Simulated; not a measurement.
# B8H14 at 9 levels of theory: results, times and hardware

B8H14 has 22 atoms, and is taken here as neutral and with spin multiplicity 1. A run at the CCSD(T)/def2-SVP level (182 basis functions) took 80 s, on 4 threads of an Arm Neoverse V1, building on an earlier run.

Neighbour distances: B–B 1.66 to 1.87 Å, B–H 1.20 to 1.36 Å. Single points, run with an electronic-structure code. Settings: no search from other starts. Each one ran with 4 threads of an Arm Neoverse V1.

| Method | Basis | Energy (hartree) | Correlation energy (hartree) | HOMO–LUMO gap (eV) | Dipole (D) | Wall time | Notes |
| --- | --- | --- | --- | --- | --- | --- | --- |
| BLYP-D4 | def2-TZVP (332 functions) | −207.11653 | – | 4.38 | – | 7.0 s | started from an earlier run |
| PBE-D4 | def2-TZVP (332 functions) | −206.91469 | – | 4.32 | 3.80 | 7.0 s | started from an earlier run; also forces |
| r²SCAN-D4 | def2-TZVP (332 functions) | −207.12048 | – | 4.72 | – | 11 s | started from an earlier run |
| HF | STO-3G (54 functions) | −202.93407 | – | 14.30 | – | 0.35 s |  |
| BHLYP-D4 | def2-TZVP (332 functions) | −207.13337 | – | 8.24 | – | 9.5 s | started from an earlier run |
| CAM-B3LYP-D4 | def2-TZVP (332 functions) | −207.08934 | – | 8.64 | – | 9.5 s | started from an earlier run |
| PBE0-D4 | def2-TZVP (332 functions) | −206.98189 | – | 6.26 | – | 10 s | started from an earlier run |
| MP2 | def2-TZVP (332 functions) | −206.51529 | −0.96301 | – | – | 10 s | 8 frozen orbitals; started from an earlier run |
| CCSD(T) | def2-SVP (182 functions) | −206.31140 | −0.96609 | – | – | 80 s | 8 frozen orbitals; started from an earlier run |

No ratio to PBE-D4/def2-TZVP is drawn for the higher levels, since the runs differ in settings.

The CCSD(T)/def2-SVP run was launched with `dft run in.yaml --threads 4 --pin off --events-out ev --progress --plain --max-ram 4787MiB`.

Times are wall-clock times, each measured once on a host shared with other jobs, which makes it rough. The program was a development build of December 2026, and later builds may differ in speed. Results belong to these settings; their convergence is not shown here.
